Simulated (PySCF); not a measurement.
# C7H10O at 2 levels of theory: results, times and hardware

C7H10O (SMILES O=CC1CC12CCC2) has 18 atoms, and is taken here as neutral and with spin multiplicity 1. An NMR calculation at the PBE0/pcSseg-1 level (186 basis functions) needed 22 s in PySCF, on 1 thread of an Arm Neoverse V2. Every run below took under a minute.

Neighbour distances: C–O 1.20 Å, C–C 1.46 to 1.54 Å, C–H 1.08 to 1.11 Å. NMR calculations, run with PySCF 2.14.0 (with in-house routines). Settings: density fitting. Hardware for each run: 1 thread of an Arm Neoverse V2.

| Method | Basis | Mean C shielding (ppm) | Mean H shielding (ppm) | HOMO–LUMO gap (eV) | Wall time | Notes |
| --- | --- | --- | --- | --- | --- | --- |
| HCTH407 | pcSseg-0 (92 functions) | 133.6 | 30.36 | 4.02 | 8.3 s | continuum solvent, water |
| PBE0 | pcSseg-1 (186 functions) | 133.4 | 29.05 | 6.63 | 22 s | also field gradients |

No cost ratio is given, since the runs differ in settings.

Times are wall-clock times, each measured once on a host shared with other jobs, which makes it rough. Results belong to these settings; their convergence is not shown here.
